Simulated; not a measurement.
# What PBE and RPA@PBE cost for Ca6O6

Ca6O6 has 12 atoms, and is taken here as neutral and with spin multiplicity 1. A run at the RPA@PBE/def2-SVP level (228 basis functions) took 20 s, on 4 threads of an Arm Neoverse V1, building on an earlier run. Every run below took under a minute.

Neighbour distances: Ca–Ca 3.13 to 3.77 Å, Ca–O 2.15 to 2.20 Å. Single points, run with an electronic-structure code. Settings: no search from other starts. Each one ran with 4 threads of an Arm Neoverse V1.

| Method | Basis | Energy (hartree) | Correlation energy (hartree) | HOMO–LUMO gap (eV) | Wall time | Notes |
| --- | --- | --- | --- | --- | --- | --- |
| PBE-D4 | def2-SVP (228 functions) | −4515.04405 | – | 2.55 | 9.0 s | started from an earlier run |
| r²SCAN-D4 | def2-TZVP (402 functions) | −4517.42046 | – | 3.21 | 32 s | started from an earlier run |
| HF | 6-31G (216 functions) | −4510.10063 | – | 8.71 | 7.5 s |  |
| B3LYP-D4 | 6-31G (216 functions) | −4517.51443 | – | 3.74 | 16 s |  |
| PBE0-D4 | def2-SVP (228 functions) | −4515.25996 | – | 4.35 | 15 s | started from an earlier run |
| MP2 | def2-SVP (228 functions) | −4511.48623 | −1.97658 | – | 13 s | 36 frozen orbitals; started from an earlier run |
| RPA@PBE | def2-SVP (228 functions) | −4512.22539 | −2.91813 | – | 20 s | 36 frozen orbitals; started from an earlier run |

With matching settings and hardware, B3LYP-D4/6-31G took about 2.1 times as long as HF/6-31G. No ratio to HF/6-31G is drawn for PBE0-D4/def2-SVP, MP2/def2-SVP or RPA@PBE/def2-SVP, since the runs differ in settings.

The RPA@PBE/def2-SVP run was launched with `dft run in.yaml --threads 4 --pin off --events-out ev --progress --plain --max-ram 6963MiB`.

Times are wall-clock times, each measured once on a shared host, where other jobs can slow it. The program was a development build of December 2026, and later builds may differ in speed. The results hold for the settings shown, and need not be converged.
